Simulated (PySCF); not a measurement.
CLuO: results and run times by method

CLuO has 3 atoms, and is taken here with a charge of +3 and with spin multiplicity 1. A run at the r²SCAN level (61 basis functions) finished in 1.9 s in PySCF, on 2 threads of an Intel Xeon Platinum 8559C (Emerald Rapids), building on an earlier run. Every run below took under ten seconds.

Neighbour distances: Lu–C 2.48 Å, C–O 1.11 Å. Single points with forces, run with PySCF 2.14.0. Settings: Lu lcecp-1-SVP with ECP60, C def2-SVP, O def2-SVP (61 functions); density fitting; 14 f electrons in the core, outside the multiplicity; started from an earlier run. Each one ran with 2 threads of an Intel Xeon Platinum 8559C (Emerald Rapids).

Method  Energy (hartree)  HOMO–LUMO gap (eV)  Wall time
BP86    −151.80067        5.16                1.5 s
r²SCAN  −151.72047        6.10                1.9 s

No cost ratio is given, because of a start from an earlier run.

The r²SCAN run was launched with:
    OMP_NUM_THREADS=2 python run.py

Each time is the wall time of a single run on a shared host, where other jobs can slow it. The results hold for the settings shown, and need not be converged.
